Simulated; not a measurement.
# Timings for C27H18N2: PBE and PBE0

C27H18N2 (SMILES CN(C)c1ccc(C#Cc2ccc(C#Cc3ccc(C#CC#N)cc3)cc2)cc1) has 47 atoms, and is taken here as neutral and with spin multiplicity 3, which need not be its ground state. A run at the PBE0-D4/def2-TZVP level (1007 basis functions) took 27 s, on one NVIDIA H100 GPU and 2 threads of an AMD EPYC 7R13 (Zen 3). Every run below took under a minute.

Neighbour distances: C–N 1.17 to 1.45 Å, C–C 1.22 to 1.42 Å, C–H 1.09 to 1.11 Å. Single points, computed with an electronic-structure code. Settings: def2-TZVP (1007 functions); unrestricted; no search from other starts; density fitting. Each run used one NVIDIA H100 GPU and 2 threads of an AMD EPYC 7R13 (Zen 3).

| Method | Energy (hartree) | Wall time | Notes |
| --- | --- | --- | --- |
| PBE-D4 | −1147.95226 | 16 s | started from an earlier run |
| PBE0-D4 | −1148.00201 | 27 s |  |

No ratio is drawn from the two times, since the runs differ in settings.

The PBE0-D4 run was launched with `dft run in.yaml --threads 2 --pin off --events-out ev --progress --plain --max-ram 32768MiB --backend cuda --devices 0, --max-vram 18GiB`.

Each time is the wall time of a single run on a host shared with other jobs, which makes it rough. Other jobs may have used the GPU too. The program was a development build of December 2026, and later builds may differ in speed. The results hold for the settings shown, and need not be converged.
